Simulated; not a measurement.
# How long does r²SCAN take for GeSi2H6?

GeSi2H6 (SMILES [SiH3][Si][GeH3]) has 9 atoms, and is taken here as neutral and with spin multiplicity 3, which need not be its ground state. A run at the r²SCAN-D4/def2-SVP level (98 basis functions) needed 2.5 s, on 2 threads of an Intel Xeon at 2.7 GHz. Every run below took under ten seconds.

Neighbour distances: Ge–Si 2.37 Å, Si–Si 2.30 Å, Ge–H 1.51 Å, Si–H 1.47 Å. Single points, run with an electronic-structure code. Settings: unrestricted. Each run used 2 threads of an Intel Xeon at 2.7 GHz.

| Method | Basis | Energy (hartree) | Wall time | Notes |
| --- | --- | --- | --- | --- |
| r²SCAN-D4 | def2-SVP (98 functions) | −2659.00333 | 2.5 s | no search from other starts |
| HF | STO-3G (42 functions) | −2626.40575 | 0.43 s |  |

No ratio is drawn from the two times, since the runs differ in settings.

The r²SCAN-D4/def2-SVP run was launched with `dft run input.yaml --threads 2 --pin off --max-ram 4350MiB --events-out events.jsonl --progress --plain --runs-dir runs`.

Each time is the wall time of a single run on a shared host, where other jobs can slow it. The program was a development build of December 2026, and later builds may differ in speed. Unless noted, its times include a search for a lower state from other starts. Results belong to these settings; their convergence is not shown here.
